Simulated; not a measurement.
# What PBE and r²SCAN cost for Be2WN3

The system is a crystal of composition Be2WN3. A run at the r²SCAN level (6 atoms, 12×12×12 k mesh) needed 66 s, on 1 thread of an Intel Xeon at 2.5 GHz (Skylake/Cascade Lake). Every run below took under five minutes.

Cell: 6 atoms, space group R-3m, edges of 7.483 Å, angles of 22.3°, 8.78 Å³ per atom. Single points with forces and stress, run with an electronic-structure code. Settings: a 12×12×12 k mesh; no spin polarisation. Each one ran with 1 thread of an Intel Xeon at 2.5 GHz (Skylake/Cascade Lake).

| Method | Basis | Gap (eV) | Pressure (GPa) | Largest force (eV/Å) | Wall time | Notes |
| --- | --- | --- | --- | --- | --- | --- |
| PBE | PAW, 420 eV | none | 0.0 | 0.001 | 3.8 min | also bands on a path, DOS, Bader charges and populations |
| r²SCAN | PAW, 500 eV | none | −4.1 | 0.408 | 66 s |  |

No cost ratio is given, since the runs differ in settings.

The r²SCAN run was launched with `dft run input.yaml --threads 1 --pin off --max-ram 2560MiB --backend cpu --events-out ev --progress --plain --runs-dir out`.

Each time is the wall time of a single run on a shared host, where other jobs can slow it. The program was a development build of December 2026, and later builds may differ in speed. Results belong to these settings; their convergence is not shown here.
